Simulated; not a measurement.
# CaHf4Si3O16: results and run times by method

The system is a supercell of composition CaHf4Si3O16. A run at the HSE06 level (24 atoms, 1×1×1 shifted k mesh) took 25 s, on one NVIDIA H100 GPU and 2 threads of an AMD EPYC 7R13 (Zen 3), building on an earlier run. Every run below took under a minute.

Cell: 24 atoms, edges of 6.647, 6.647 and 6.015 Å, angles of 90°, 11.07 Å³ per atom. Single points with forces, computed with an electronic-structure code. Settings: a 1×1×1 shifted k mesh; spin-polarised; total moment held. Each one ran with one NVIDIA H100 GPU and 2 threads of an AMD EPYC 7R13 (Zen 3).

| Method | Basis | Gap (eV) | Largest force (eV/Å) | Net moment (μB) | Wall time | Notes |
| --- | --- | --- | --- | --- | --- | --- |
| PBE | PAW (an earlier set), 550 eV | 0.43 | 0.018 | 2.00 | 3.5 s |  |
| r²SCAN | PAW (an earlier set), 500 eV | 0.99 | 0.816 | 2.00 | 4.2 s |  |
| HSE06 | PAW (an earlier set), 420 eV | 2.26 | 1.308 | 2.00 | 25 s | started from an earlier run; also populations, field gradients and analysis of states |

No ratio to PBE is drawn for r²SCAN or HSE06, since the runs differ in settings. At one k point in this cell, the results of HSE06 may be off.

Each time is the wall time of a single run on a host shared with other jobs, which makes it rough. Other jobs may have used the GPU too. The program was a development build of December 2026, and later builds may differ in speed. With spin, its times can include a search for a lower state. Gaps lie between the cell's highest filled and lowest empty level on the k mesh. The 1×1×1 mesh is coarse, and a denser one would cost more. The results hold for the settings shown, and need not be converged.
